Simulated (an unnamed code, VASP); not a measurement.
# The cost of calculations on Ag32Cl31

The system is a supercell of composition Ag32Cl31 with a charge of +1 per cell. A run at the HSE06 level (63 atoms, 1×1×1 shifted k mesh) took 28 s in the unnamed code, on one NVIDIA GB200 GPU and 8 threads of an Arm Neoverse V2.

Cell: 63 atoms, edges of 10.895 Å, angles of 90°, 20.53 Å³ per atom. Single point with forces, populations and analysis of states, computed with the unnamed code. Settings: plane waves to 420 eV with PAW; a 1×1×1 shifted k mesh; no spin polarisation; symmetry off. HSE06 took 28 s on one NVIDIA GB200 GPU and 8 threads of an Arm Neoverse V2. Result: gap 3.03 eV, largest force 0.029 eV/Å.

The cell is the same as above. Single point with forces and stress, run with VASP 6.6.1. Settings: plane waves to 400 eV with PAW (Ag, Cl); a 1×1×1 shifted k mesh; no spin polarisation; symmetry off. PBEsol with 1 MPI rank on an Intel Xeon Platinum 8259CL (Cascade Lake). Result: largest force 0.018 eV/Å.

The HSE06 run was launched with `dft run in.yaml --threads 8 --pin off --max-ram 118750MiB --runs-dir r --events-out ev --progress --plain --backend cuda --devices 0, --max-vram 170GiB`.

Times are wall-clock times, each measured once on a shared host, where other jobs can slow it. Other jobs may have used the GPU too. The unnamed code was a development build of December 2026, and later builds may differ in speed. Gaps lie between the cell's highest filled and lowest empty level on the k mesh. The results hold for the settings shown, and need not be converged.
